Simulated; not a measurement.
# The cost of calculations on Na5

Na5 has 5 atoms, and is taken here as neutral and with spin multiplicity 2. A run at the CCSD(T)/def2-SVP level (75 basis functions) needed 11 s, on 4 threads of an Arm Neoverse V2, building on an earlier run. Every run below took under a minute.

Neighbour distances: Na–Na 3.43 to 3.59 Å. Single points, computed with an electronic-structure code. Settings: unrestricted; no search from other starts. Hardware for each run: 4 threads of an Arm Neoverse V2.

| Method | Basis | Energy (hartree) | Correlation energy (hartree) | Wall time | Notes |
| --- | --- | --- | --- | --- | --- |
| PBE | def2-TZVP (160 functions) | −810.90086 | – | 2.8 s | started from an earlier run |
| revPBE | def2-TZVP (160 functions) | −811.27561 | – | 2.9 s | started from an earlier run |
| B97M-V | def2-TZVP (160 functions) | −811.27583 | – | 13 s | started from an earlier run |
| r²SCAN | def2-TZVP (160 functions) | −811.31062 | – | 18 s | started from an earlier run |
| HF | 6-31G (65 functions) | −809.22672 | – | 0.45 s |  |
| B3LYP | 6-31G (65 functions) | −811.48152 | – | 2.6 s |  |
| CAM-B3LYP | def2-TZVP (160 functions) | −811.41489 | – | 6.0 s | started from an earlier run |
| PBE0 | def2-TZVP (160 functions) | −810.96810 | – | 4.6 s | started from an earlier run |
| B2PLYP | def2-TZVP (160 functions) | −811.11844 | – | 4.8 s | 5 frozen orbitals; started from an earlier run |
| MP2 | def2-TZVP (160 functions) | −810.14181 | −0.85926 | 3.1 s | 5 frozen orbitals; started from an earlier run |
| RPA@PBE | def2-TZVP (160 functions) | −810.60532 | −1.35554 | 5.5 s | 5 frozen orbitals; started from an earlier run |
| CCSD(T) | def2-SVP (75 functions) | −809.05524 | −0.06828 | 11 s | 5 frozen orbitals; started from an earlier run |

No ratio to PBE/def2-TZVP is drawn for the higher levels, because of different settings or a start from an earlier run. ⟨S²⟩ of the unrestricted determinant reaches 1.40, against 0.75 for a pure spin state.

The CCSD(T)/def2-SVP run was launched with `dft run in.yaml --threads 4 --pin off --events-out ev --progress --plain --max-ram 3916MiB`.

Each time is the wall time of a single run on a host shared with other jobs, which makes it rough. The program was a development build of December 2026, and later builds may differ in speed. Results belong to these settings; their convergence is not shown here.
